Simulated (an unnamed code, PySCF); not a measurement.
Timings for Si2H4O2F2: PBE, CCSD(T) and more

Si2H4O2F2 (SMILES O[SiH2][Si](O)(F)F) has 10 atoms, and is taken here as neutral and with spin multiplicity 1. A run at the CCSD(T)/def2-TZVPP level (264 basis functions) took 4.9 min in the unnamed code, on 4 threads of an Arm Neoverse V2.

Neighbour distances include: Si–Si 2.34 Å, Si–F 1.59 to 1.60 Å, Si–O 1.62 to 1.65 Å, Si–H 1.48 to 1.49 Å. Single points, computed with the unnamed code. Each one ran with 4 threads of an Arm Neoverse V2.

Method     Basis                       Energy (hartree)  Correlation energy (hartree)  HOMO–LUMO gap (eV)  Dipole (D)  Wall time  Notes
PBE-D4     def2-TZVPP (264 functions)  −931.29997        –                             5.46                1.25        2.7 s      also forces
r²SCAN-D4  def2-TZVPP (264 functions)  −931.74315        –                             6.13                1.31        5.5 s      also forces
PBE0-D4    def2-TZVPP (264 functions)  −931.35589        –                             7.71                –           3.6 s
ωB97M-V    def2-TZVPP (264 functions)  −931.81538        –                             11.57               1.34        12 s       also forces
ωB97X-V    def2-TZVPP (264 functions)  −931.73462        –                             12.11               –           8.0 s
B2PLYP     def2-TZVPP (264 functions)  −931.51116        –                             –                   –           6.0 s      14 frozen orbitals
MP2        def2-QZVPP (488 functions)  −930.58683        −1.31804                      –                   –           24 s       14 frozen orbitals
CCSD(T)    def2-TZVPP (264 functions)  −930.50740        −1.27464                      –                   –           4.9 min    14 frozen orbitals

With matching settings and hardware, r²SCAN-D4/def2-TZVPP took about 2.0 times as long as PBE-D4/def2-TZVPP, and ωB97M-V/def2-TZVPP about 4.4 times. No ratio to PBE-D4/def2-TZVPP is drawn for the other higher levels, since the runs differ in settings.

Neighbour distances include: Si–Si 2.34 Å, Si–F 1.59 to 1.60 Å, Si–O 1.62 to 1.65 Å, Si–H 1.48 to 1.49 Å. Single points, computed with PySCF 2.14.0. Hardware for each run: 1 thread of an Arm Neoverse V2.

Method  Basis                     Energy (hartree)  Correlation energy (hartree)  HOMO–LUMO gap (eV)  Dipole (D)  Notes
BLYP    6-31G (70 functions)      −931.42157        –                             5.59                1.75        also forces
HF      def2-SVP (112 functions)  −928.54796        –                             14.72               1.69        also forces
PBE0    def2-SVP (112 functions)  −930.67652        –                             7.95                1.48        also forces
B2PLYP  pcseg-1 (112 functions)   −931.09815        –                             –                   –           14 frozen orbitals
MP2     6-31+G* (124 functions)   −929.86789        −0.87286                      –                   –           14 frozen orbitals; also forces

The CCSD(T)/def2-TZVPP run was launched with:
    dft run in.yaml --threads 4 --pin off --events-out ev --progress --plain --max-ram 10444MiB

Each time is the wall time of a single run on a shared host, where other jobs can slow it. The unnamed code was a development build of December 2026, and later builds may differ in speed. Unless noted, its times include a search for a lower state from other starts. The results hold for the settings shown, and need not be converged.
